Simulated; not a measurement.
# V3Au at 2 levels of theory: results, times and hardware

The system is a crystal of composition V3Au. A run at the r²SCAN level (8 atoms, 4×4×4 k mesh) needed 59 s, on 1 thread of an Arm Neoverse V1. Every run below took under a minute.

Cell: 8 atoms, space group Pm-3n, edges of 4.853 Å, angles of 90°, 14.29 Å³ per atom. Single points with forces, stress and populations, run with an electronic-structure code. Settings: a 4×4×4 k mesh; spin-polarised.

| Method | Basis | Gap (eV) | Pressure (GPa) | Net moment (μB) | Wall time | Hardware |
| --- | --- | --- | --- | --- | --- | --- |
| PBE | PAW, 420 eV | none | 1.7 | 0.00 | 26 s | 1 thread, Arm Neoverse V2 |
| r²SCAN | PAW, 500 eV | none | −0.4 | 4.11 | 59 s | 1 thread, Arm Neoverse V1 |

No ratio is drawn from the two times, since the runs differ in hardware and settings.

The r²SCAN run was launched with `dft run input.yaml --threads 1 --pin off --max-ram 2560MiB --backend cpu --events-out ev --progress --plain --runs-dir out`.

Each time is the wall time of a single run on a shared host, where other jobs can slow it. The times of the program are those of a development build of December 2026. With spin, its times can include a search for a lower state. Some runs may not have reached the lowest state. The results hold for the settings shown, and need not be converged.
